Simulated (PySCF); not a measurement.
C2H5BF2N2 at 5 levels of theory: results, times and hardware

C2H5BF2N2 (SMILES N#CC(F)(F)[BH2-][NH3+]) has 12 atoms, and is taken here as neutral and with spin multiplicity 1. An NMR calculation at the PBE0/pcSseg-1 level (144 basis functions) finished in 7.9 s in PySCF, on 1 thread of an Intel Xeon 6975P-C (Granite Rapids).

Neighbour distances include: C–F 1.38 Å, C–N 1.16 Å, C–C 1.47 Å, B–N 1.61 Å. NMR calculations, run with PySCF 2.14.0 (with in-house routines). Settings: pcSseg-1 (144 functions); density fitting. Each one ran with 1 thread of an Intel Xeon 6975P-C (Granite Rapids).

Method     Mean C shielding (ppm)  Mean H shielding (ppm)  HOMO–LUMO gap (eV)  Wall time
BP86       57.6                    28.57                   6.19                12 s
KT3        68.6                    28.60                   5.95                13 s
BHandHLYP  63.7                    28.71                   10.73               7.7 s
PBE0       63.0                    28.55                   8.53                7.9 s
WP04       50.9                    28.89                   7.96                8.1 s

At the same numerical settings on the same kind of machine, PBE0 took about 0.66 times as long as BP86. A ratio under one can come from fewer iterations or a quieter host.

Each time is the wall time of a single run on a shared host, where other jobs can slow it. The results hold for the settings shown, and need not be converged.
